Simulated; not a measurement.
The cost of calculations on CHPSi

CHPSi has 4 atoms, and is taken here as neutral and with spin multiplicity 5, which need not be its ground state. A run at the CCSDT(Q)/cc-pVDZ level (55 basis functions) took 4.4 min, on 1 thread of an Intel Xeon at 2.5 GHz. Every run below took under five minutes.

Neighbour distances: C–P 1.66 Å, Si–C 1.73 Å, P–H 1.43 Å. Single points, run with an electronic-structure code. Settings: cc-pVDZ (55 functions); unrestricted. Hardware for each run: 1 thread of an Intel Xeon at 2.5 GHz.

Method    Energy (hartree)  Correlation energy (hartree)  Dipole (D)  Wall time  Notes
PBE       −668.93057        –                             –           16 s
B97M-V    −669.12459        –                             –           47 s
r²SCAN    −669.21611        –                             0.88        20 s       also forces
HF        −667.90823        –                             –           11 s
B3LYP     −669.31185        –                             –           6.0 s
BHLYP     −669.24913        –                             –           6.5 s
ωB97M-V   −669.21080        –                             1.06        21 s       also forces
B2PLYP    −668.97627        –                             –           12 s       11 frozen orbitals
MP2       −668.15298        −0.24474                      –           15 s       11 frozen orbitals
RPA@PBE   −668.35503        −0.49706                      –           23 s       11 frozen orbitals
CCSD(T)   −668.21623        −0.30800                      –           73 s       11 frozen orbitals; also forces
CCSDT(Q)  −668.22063        −0.31239                      –           4.4 min    11 frozen orbitals

No ratio to PBE is drawn for the higher levels, because of different settings or searches for a lower state. ⟨S²⟩ of the unrestricted determinant reaches 6.23, against 6.00 for a pure spin state. CCSDT(Q) lies 4.40 millihartree below CCSD(T). The T1 diagnostic reaches 0.059, so coupled cluster is less dependable here than usual.

The CCSDT(Q) run was launched with:
    dft run in.yaml --threads 1 --pin off --events-out ev --progress --plain --max-ram 2393MiB

Each time is the wall time of a single run on a host shared with other jobs, which makes it rough. The program was a development build of December 2026, and later builds may differ in speed. Unless noted, its times include a search for a lower state from other starts. Results belong to these settings; their convergence is not shown here.
